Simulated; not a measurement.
# The cost of calculations on Zr3Pb2

The system is a crystal of composition Zr3Pb2. A relaxation of cell and atoms at the r²SCAN level (10 atoms, 4×4×6 k mesh) needed 1.8 min, on 2 threads of a virtual AMD Turin (Zen 5). Every run below took under five minutes.

Starting cell: 10 atoms, space group P4/mbm, edges of 7.561, 7.561 and 3.941 Å, angles of 90°, 22.53 Å³ per atom. Relaxation of cell and atoms, computed with an electronic-structure code. Settings: plane waves to 500 eV with PAW; a 4×4×6 k mesh; no spin polarisation. r²SCAN took 1.8 min on 2 threads of a virtual AMD Turin (Zen 5). Result: relaxed volume 23.84 Å³/atom, no gap.

Starting cell: 10 atoms, space group P4/mbm, edges of 7.820, 7.820 and 3.939 Å, angles of 90°, 24.09 Å³ per atom. Relaxation of cell and atoms, run with an electronic-structure code. Further output: fields on a grid. Settings: plane waves to 420 eV with PAW; a 6×6×10 k mesh; no spin polarisation. PBE took 2.3 min on 2 threads of an Intel Xeon Platinum 8488C (Sapphire Rapids). Result: relaxed volume 24.12 Å³/atom, no gap.

The r²SCAN run was launched with `dft run input.yaml --threads 2 --pin off --max-ram 5120MiB --backend cpu --events-out ev --progress --plain --runs-dir out`.

Times are wall-clock times, each measured once on a host shared with other jobs, which makes it rough. The program was a development build of December 2026, and later builds may differ in speed. The results hold for the settings shown, and need not be converged.
